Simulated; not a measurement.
# The cost of calculations on Ag7Cu2

Ag7Cu2 has 9 atoms, and is taken here with a charge of +1 and with spin multiplicity 3, which need not be its ground state. A run at the PBE0-D4/def2-SVP level (279 basis functions) finished in 36 s, on 6 threads of an Intel Xeon at 2.7 GHz. Every run below took under a minute.

Neighbour distances: Ag–Ag 2.77 to 2.96 Å, Ag–Cu 2.58 to 2.72 Å, Cu–Cu 2.43 Å. Single points, run with an electronic-structure code. Settings: def2-SVP (279 functions); unrestricted; no search from other starts; core potential. Each run used 6 threads of an Intel Xeon at 2.7 GHz.
- PBE-D4 (started from an earlier run): 14 s; energy −4308.97867 hartree
- PBE0-D4: 36 s; energy −4308.82713 hartree

No ratio is drawn from the two times, since the runs differ in settings.

The PBE0-D4 run was launched with `dft run in.yaml --threads 6 --pin off --events-out ev --progress --plain --max-ram 7833MiB`.

Times are wall-clock times, each measured once on a shared host, where other jobs can slow it. The times of the program are those of a development build of December 2026. The results hold for the settings shown, and need not be converged.
